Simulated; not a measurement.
# C3H11GaSSi: results and run times by method

C3H11GaSSi (SMILES C=C[SiH2][S+](C)[GaH3-]) has 17 atoms, and is taken here as neutral and with spin multiplicity 1. A run at the CCSD(T)/def2-SVP level (165 basis functions) finished in 54 s, on 4 threads of an Arm Neoverse V1. Every run below took under a minute.

Neighbour distances include: Ga–S 2.61 Å, Si–S 2.20 Å, C–S 1.84 Å, Si–C 1.86 Å. Single points, run with an electronic-structure code. Each run used 4 threads of an Arm Neoverse V1.

| Method | Basis | Energy (hartree) | Correlation energy (hartree) | Wall time | Notes |
| --- | --- | --- | --- | --- | --- |
| MP2 | def2-TZVPP (379 functions) | −2730.83281 | −1.05892 | 19 s | 22 frozen orbitals |
| CCSD(T) | def2-SVP (165 functions) | −2730.13704 | −0.98435 | 54 s | 22 frozen orbitals |

No cost ratio is given, since the runs differ in settings.

Another geometry was used too. Neighbour distances include: Ga–S 2.42 Å, Si–S 2.21 Å, C–S 1.82 Å, Si–C 1.88 Å. Single point, run with an electronic-structure code. Settings: def2-SVP (165 functions); no search from other starts. r²SCAN-D4 took 2.9 s on 4 threads of an Arm Neoverse V1. Result: energy −2732.76567 hartree.

The CCSD(T)/def2-SVP run was launched with `dft run input.yaml --threads 4 --pin off --max-ram 7830MiB --events-out events.jsonl --progress --plain --runs-dir runs`.

Times are wall-clock times, each measured once on a host shared with other jobs, which makes it rough. The times of the program are those of a development build of December 2026. Unless noted, its times include a search for a lower state from other starts. The results hold for the settings shown, and need not be converged.
